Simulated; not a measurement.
# What LDA and CCSD(T) cost for C2H6FGaS

C2H6FGaS (SMILES C[CH2][Ga]([F])[SH]) has 11 atoms, and is taken here as neutral and with spin multiplicity 1. A run at the CCSD(T)/def2-TZVPP level (267 basis functions) finished in 6.3 min, on 4 threads of an Arm Neoverse V1. Every run below took under ten minutes.

Neighbour distances include: Ga–S 2.19 Å, Ga–F 1.76 Å, Ga–C 1.96 Å, C–C 1.52 Å. Single points, run with an electronic-structure code. Each run used 4 threads of an Arm Neoverse V1.

| Method | Basis | Energy (hartree) | Correlation energy (hartree) | HOMO–LUMO gap (eV) | Dipole (D) | Wall time | Notes |
| --- | --- | --- | --- | --- | --- | --- | --- |
| LDA | def2-TZVPP (267 functions) | −2497.09777 | – | 4.97 | – | 1.8 s |  |
| revPBE-D4 | def2-TZVPP (267 functions) | −2502.64299 | – | 5.18 | – | 3.3 s |  |
| B97M-V | def2-TZVPP (267 functions) | −2502.38781 | – | 5.56 | – | 15 s |  |
| r²SCAN-D4 | def2-TZVPP (267 functions) | −2502.76799 | – | 5.66 | 3.57 | 7.5 s | also forces |
| HSE06-D4 | def2-TZVPP (267 functions) | −2502.29664 | – | 6.35 | – | 5.5 s |  |
| PBE0-D4 | def2-TZVPP (267 functions) | −2502.31405 | – | 7.12 | – | 5.5 s |  |
| ωB97X-V | def2-TZVPP (267 functions) | −2502.59976 | – | 11.41 | – | 12 s |  |
| PBE-QIDH | def2-TZVPP (267 functions) | −2501.86507 | – | – | – | 9.0 s | 17 frozen orbitals |
| MP2 | def2-QZVPP (510 functions) | −2501.00479 | −1.31671 | – | – | 37 s | 17 frozen orbitals |
| RPA@PBE | def2-TZVPP (267 functions) | −2501.16342 | −1.61222 | – | – | 7.5 s | 17 frozen orbitals |
| CCSD(T) | def2-TZVPP (267 functions) | −2500.71035 | −1.08220 | – | – | 6.3 min | 17 frozen orbitals |

At the same numerical settings on the same kind of machine, PBE-QIDH/def2-TZVPP took about 5.0 times as long as LDA/def2-TZVPP, RPA@PBE/def2-TZVPP about 4.1 times and CCSD(T)/def2-TZVPP about 210 times. No ratio to LDA/def2-TZVPP is drawn for r²SCAN-D4/def2-TZVPP or MP2/def2-QZVPP, since the runs differ in settings.

The CCSD(T)/def2-TZVPP run was launched with `dft run in.yaml --threads 4 --pin off --events-out ev --progress --plain --max-ram 10444MiB`.

Times are wall-clock times, each measured once on a shared host, where other jobs can slow it. The program was a development build of December 2026, and later builds may differ in speed. Unless noted, its times include a search for a lower state from other starts. Results belong to these settings; their convergence is not shown here.
